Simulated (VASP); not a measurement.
# How long does r²SCAN take for Sc2B2O6?

The system is a slab of composition Sc2B2O6. A run at the r²SCAN level (10 atoms, 4×5×1 shifted k mesh) took 14 min in VASP, with 1 MPI rank on an Intel Xeon Platinum 8559C (Emerald Rapids).

Cell: 10 atoms, edges of 4.547, 5.839 and 10.954 Å, angles of 90°, 90° and 112.9°. Single point with forces, stress and fields on a grid, computed with VASP 6.6.1. Settings: plane waves to 520 eV with PAW (B, O, Sc_sv); a 4×3×2 k mesh; no spin polarisation. PBE took 4.8 min with 1 MPI rank on an AMD EPYC (Zen 5). Result: gap 3.18 eV, largest force 4.964 eV/Å.

The forces show that the atoms are well away from equilibrium.

Another structure of this composition: 10 atoms, edges of 5.933, 4.653 and 13.994 Å, angles of 90°, 90° and 61.2°. Single point with forces and stress, run with VASP 6.6.1. Settings: plane waves to 580 eV with PAW (B, O, Sc_sv); a 4×5×1 shifted k mesh; no spin polarisation. r²SCAN took 14 min with 1 MPI rank on an Intel Xeon Platinum 8559C (Emerald Rapids). Result: gap 0.10 eV, largest force 9.854 eV/Å.

The forces show that the atoms are well away from equilibrium. The time of r²SCAN includes a first step with PBE, which took 5.2 min. A busy host probably lengthened the run of r²SCAN.

Each step of the r²SCAN run was launched with `mpirun -np 1 vasp_std > vasp.out`.

Each time is the wall time of a single run on a shared host, where other jobs can slow it. Gaps lie between the cell's highest filled and lowest empty level on the k mesh. The results hold for the settings shown, and need not be converged.
